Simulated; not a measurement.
SiN2H4Se: results and run times by method

SiN2H4Se (SMILES N[Si](N)=[Se]) has 8 atoms, and is taken here as neutral and with spin multiplicity 3, which need not be its ground state. A run at the PBE0/def2-TZVPD level (210 basis functions) finished in 3.3 min, on 2 threads of an Intel Xeon at 2.5 GHz (Skylake/Cascade Lake). Every run below took under five minutes.

Neighbour distances: Si–Se 2.11 Å, Si–N 1.71 Å, N–H 1.02 Å. Single point, computed with an electronic-structure code. Settings: def2-TZVPD (210 functions); unrestricted. PBE0 took 3.3 min on 2 threads of an Intel Xeon at 2.5 GHz (Skylake/Cascade Lake). Result: energy −2802.43535 hartree.

Another geometry was used too. Neighbour distances: Si–Se 2.11 Å, Si–N 1.70 Å, N–H 1.00 to 1.01 Å. Single point, run with an electronic-structure code. Settings: def2-SVP (98 functions); unrestricted; no search from other starts. r²SCAN-D4 took 4.8 s on 2 threads of an Intel Xeon at 2.5 GHz (Skylake/Cascade Lake). Result: energy −2802.33329 hartree.

The PBE0/def2-TZVPD run was launched with:
    dft run input.yaml --threads 2 --pin off --max-ram 4350MiB --events-out events.jsonl --progress --plain --runs-dir runs

Times are wall-clock times, each measured once on a shared host, where other jobs can slow it. The program was a development build of December 2026, and later builds may differ in speed. Unless noted, its times include a search for a lower state from other starts. The results hold for the settings shown, and need not be converged.
